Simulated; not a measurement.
# InAlNH3Cl2: results and run times by method

InAlNH3Cl2 has 8 atoms, and is taken here as neutral and with spin multiplicity 1. A run at the CCSD(T)/def2-TZVPP level (249 basis functions) finished in 69 s, on 4 threads of an AMD EPYC 9R45 (Zen 5). Every run below took under five minutes.

Neighbour distances include: In–Cl 2.34 to 2.92 Å, In–Al 3.11 Å, In–N 2.07 Å, Al–Cl 2.16 Å. Single points, computed with an electronic-structure code. Settings: core potential. Each one ran with 4 threads of an AMD EPYC 9R45 (Zen 5).

| Method | Basis | Energy (hartree) | Correlation energy (hartree) | HOMO–LUMO gap (eV) | Dipole (D) | Wall time | Notes |
| --- | --- | --- | --- | --- | --- | --- | --- |
| BLYP-D4 | def2-TZVPP (249 functions) | −1409.68937 | – | 4.39 | – | 1.2 s |  |
| revPBE-D4 | def2-TZVPP (249 functions) | −1409.56336 | – | 4.55 | – | 1.7 s |  |
| B97M-V | def2-TZVPP (249 functions) | −1409.44576 | – | 4.92 | – | 3.9 s |  |
| r²SCAN-D4 | def2-TZVPP (249 functions) | −1409.70065 | – | 5.10 | 3.51 | 2.5 s | also forces |
| HSE06-D4 | def2-TZVPP (249 functions) | −1409.23946 | – | 5.85 | – | 2.2 s |  |
| PBE0-D4 | def2-TZVPP (249 functions) | −1409.26544 | – | 6.61 | – | 2.3 s |  |
| r²SCANh-D4 | def2-TZVPP (249 functions) | −1409.67898 | – | 5.87 | – | 2.9 s |  |
| B2PLYP | def2-TZVPP (249 functions) | −1409.11036 | – | – | – | 3.1 s | 20 frozen orbitals |
| MP2 | def2-QZVPP (439 functions) | −1407.78831 | −1.20063 | – | – | 8.5 s | 20 frozen orbitals |
| RPA@PBE | def2-TZVPP (249 functions) | −1407.97606 | −1.49986 | – | – | 2.8 s | 20 frozen orbitals |
| CCSD(T) | def2-TZVPP (249 functions) | −1407.57812 | −1.02760 | – | – | 69 s | 20 frozen orbitals |

On like hardware and at like settings, B2PLYP/def2-TZVPP took about 2.5 times as long as BLYP-D4/def2-TZVPP, RPA@PBE/def2-TZVPP about 2.2 times and CCSD(T)/def2-TZVPP about 55 times. No ratio to BLYP-D4/def2-TZVPP is drawn for r²SCAN-D4/def2-TZVPP or MP2/def2-QZVPP, since the runs differ in settings.

The CCSD(T)/def2-TZVPP run was launched with `dft run in.yaml --threads 4 --pin off --events-out ev --progress --plain --max-ram 10444MiB`.

Times are wall-clock times, each measured once on a shared host, where other jobs can slow it. The program was a development build of December 2026, and later builds may differ in speed. Unless noted, its times include a search for a lower state from other starts. The results hold for the settings shown, and need not be converged.
